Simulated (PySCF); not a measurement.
# BH2S2F at 2 levels of theory: results, times and hardware

The system is BH2S2F in a periodic box. A run at the G₀W₀@PBE0 level (6 atoms, 1×1×1 k mesh) needed 36 s in PySCF, on 2 threads of an Arm Neoverse V1, building on an earlier run. Every run below took under a minute.

Cell: 6 atoms, edges of 14.000, 11.000 and 11.000 Å, angles of 90°. Single points, run with PySCF 2.14.0. Settings: Gaussian basis 6-31g* (all-electron); a 1×1×1 k mesh; no spin polarisation; integrals read from an earlier run. Each run used 2 threads of an Arm Neoverse V1.
- RPA@PBE (12 frozen bands; time includes a second solve with a finite-size correction): 56 s; correlation energy −3.526 eV/atom
- G₀W₀@PBE0 (12 frozen bands): 36 s; gap 11.44 eV

No ratio is drawn from the two times, because of a start from an earlier run. The 11.44 eV of G₀W₀@PBE0 is a quasiparticle gap; its starting point has 7.50 eV.

The G₀W₀@PBE0 run was launched with `OMP_NUM_THREADS=2 python -u run.py > log`.

Each time is the wall time of a single run on a host shared with other jobs, which makes it rough. Gaps lie between the cell's highest filled and lowest empty level on the k mesh. The results hold for the settings shown, and need not be converged.
